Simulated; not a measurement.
# CrGa47O72: results and run times by method

The system is a supercell of composition CrGa47O72 with a charge of +3 per cell. A run at the HSE06 level (120 atoms, 1×1×1 shifted k mesh) took 60 s, on one NVIDIA GB200 GPU and 8 threads of an Arm Neoverse V2. Every run below took under five minutes.

Cell: 120 atoms, edges of 12.277, 9.142 and 11.621 Å, angles of 90°, 103.7° and 90°, 10.56 Å³ per atom. Single point with forces, populations and analysis of states, run with an electronic-structure code. Settings: plane waves to 420 eV with PAW; a 1×1×1 shifted k mesh; no spin polarisation; symmetry off. HSE06 took 60 s on one NVIDIA GB200 GPU and 8 threads of an Arm Neoverse V2. Result: gap 1.06 eV, largest force 1.367 eV/Å.

The forces show that the atoms are well away from equilibrium.

Starting cell: 120 atoms, edges of 12.277, 9.142 and 11.621 Å, angles of 90°, 103.7° and 90°, 10.56 Å³ per atom. Its atoms' positions may differ from those above. Relaxation of the atoms, run with an electronic-structure code. Further output: populations. Settings: plane waves to 420 eV with PAW; a 1×1×1 shifted k mesh; no spin polarisation; symmetry off. PBEsol took 13 s on one NVIDIA GB200 GPU and 8 threads of an Arm Neoverse V2. Result: gap 0.29 eV.

The HSE06 run was launched with `dft run in.yaml --threads 8 --pin off --max-ram 118750MiB --runs-dir r --events-out ev --progress --plain --backend cuda --devices 0, --max-vram 170GiB`.

Times are wall-clock times, each measured once on a shared host, where other jobs can slow it. Other jobs may have used the GPU too. The times of the program are those of a development build of December 2026. Gaps lie between the cell's highest filled and lowest empty level on the k mesh. Results belong to these settings; their convergence is not shown here.
